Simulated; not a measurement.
# C2H10GeOSi2 at 3 levels of theory: results, times and hardware

C2H10GeOSi2 (SMILES C=[C]([GeH3])[SiH2]O[SiH3]) has 16 atoms, and is taken here as neutral and with spin multiplicity 1. A run at the CCSD(T)/def2-SVP level (160 basis functions) took 47 s, on 4 threads of an Arm Neoverse V1.

Neighbour distances include: Ge–C 1.97 Å, Si–O 1.66 Å, Si–C 1.87 Å, C–C 1.35 Å. Single points, run with an electronic-structure code. Hardware for each run: 4 threads of an Arm Neoverse V1.
- MP2 (def2-TZVPP, 365 functions; 22 frozen orbitals): 13 s; energy −2810.87570 hartree, correlation energy −1.06806 hartree
- CCSD(T) (def2-SVP, 160 functions; 22 frozen orbitals): 47 s; energy −2810.12370 hartree, correlation energy −0.97578 hartree

No ratio is drawn from the two times, since the runs differ in settings.

Another geometry was used too. Neighbour distances include: Ge–C 1.95 Å, Si–O 1.62 Å, Si–C 1.89 Å, C–C 1.33 Å. Single point, computed with an electronic-structure code. Settings: def2-SVP (160 functions); no search from other starts. r²SCAN-D4 took 2.6 s on 4 threads of an Arm Neoverse V1. Result: energy −2812.76388 hartree.

The CCSD(T)/def2-SVP run was launched with `dft run input.yaml --threads 4 --pin off --max-ram 7830MiB --events-out events.jsonl --progress --plain --runs-dir runs`.

Each time is the wall time of a single run on a shared host, where other jobs can slow it. The program was a development build of December 2026, and later builds may differ in speed. Unless noted, its times include a search for a lower state from other starts. The results hold for the settings shown, and need not be converged.
